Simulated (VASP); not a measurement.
# What PBE and r²SCAN cost for Mg3TeSe2

The system is a crystal of composition Mg3TeSe2. A run at the r²SCAN level (6 atoms, 6×6×6 k mesh) took 15 min in VASP, with 1 MPI rank on an AMD EPYC (Zen 5).

Cell: 6 atoms, space group P6/mmm, edges of 6.104, 6.104 and 7.878 Å, angles of 90°, 90° and 120°, 42.37 Å³ per atom. Single points with forces and stress, computed with VASP 6.6.1. Settings: a 6×6×6 k mesh; no spin polarisation.

| Method | Basis | Gap (eV) | Pressure (GPa) | Largest force (eV/Å) | Wall time | Hardware |
| --- | --- | --- | --- | --- | --- | --- |
| PBE | PAW (Mg, Se, Te), 520 eV | none | 0.0 | 0.008 | 85 s | 1 MPI rank, Intel Xeon 6975P-C (Granite Rapids) |
| r²SCAN | PAW (Mg, Se, Te), 660 eV | none | −0.5 | 0.026 | 15 min | 1 MPI rank, AMD EPYC (Zen 5) |

No ratio is drawn from the two times, since the runs differ in hardware and settings. The time of r²SCAN includes a first step with PBE, which took 3.3 min.

Each step of the r²SCAN run was launched with `mpirun -np 1 vasp_std > vasp.out`.

Times are wall-clock times, each measured once on a shared host, where other jobs can slow it. Results belong to these settings; their convergence is not shown here.
